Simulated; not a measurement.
# How long does RPA@PBE take for La2O2?

La2O2 has 4 atoms, and is taken here as neutral and with spin multiplicity 3, which need not be its ground state. A run at the RPA@PBE/def2-TZVP level (142 basis functions) finished in 1.9 s, on 4 threads of an AMD EPYC 9B45 (Zen 5), building on an earlier run. Every run below took under ten seconds.

Neighbour distances: La–La 3.34 Å, La–O 2.16 Å. Single points, computed with an electronic-structure code. Settings: def2-TZVP (142 functions); unrestricted; no search from other starts; core potential; started from an earlier run. Each one ran with 4 threads of an AMD EPYC 9B45 (Zen 5).

| Method | Energy (hartree) | Correlation energy (hartree) | Wall time | Notes |
| --- | --- | --- | --- | --- |
| LDA | −212.64969 | – | 0.60 s |  |
| PBE-D4 | −213.72609 | – | 1.2 s |  |
| B97M-V | −213.79088 | – | 4.4 s |  |
| r²SCAN-D4 | −213.79350 | – | 2.5 s |  |
| PBE0-D4 | −213.66248 | – | 1.4 s |  |
| ωB97M-V | −213.61175 | – | 4.9 s |  |
| ωB97X-V | −213.70950 | – | 5.0 s |  |
| PBE-QIDH | −213.49066 | – | 2.4 s | 2 frozen orbitals |
| RPA@PBE | −213.51470 | −1.34597 | 1.9 s | 2 frozen orbitals |

No ratio to PBE-D4 is drawn for the higher levels, because of a start from an earlier run.

The RPA@PBE run was launched with `dft run in.yaml --threads 4 --pin off --events-out ev --progress --plain --max-ram 3916MiB`.

Times are wall-clock times, each measured once on a host shared with other jobs, which makes it rough. The program was a development build of December 2026, and later builds may differ in speed. Results belong to these settings; their convergence is not shown here.
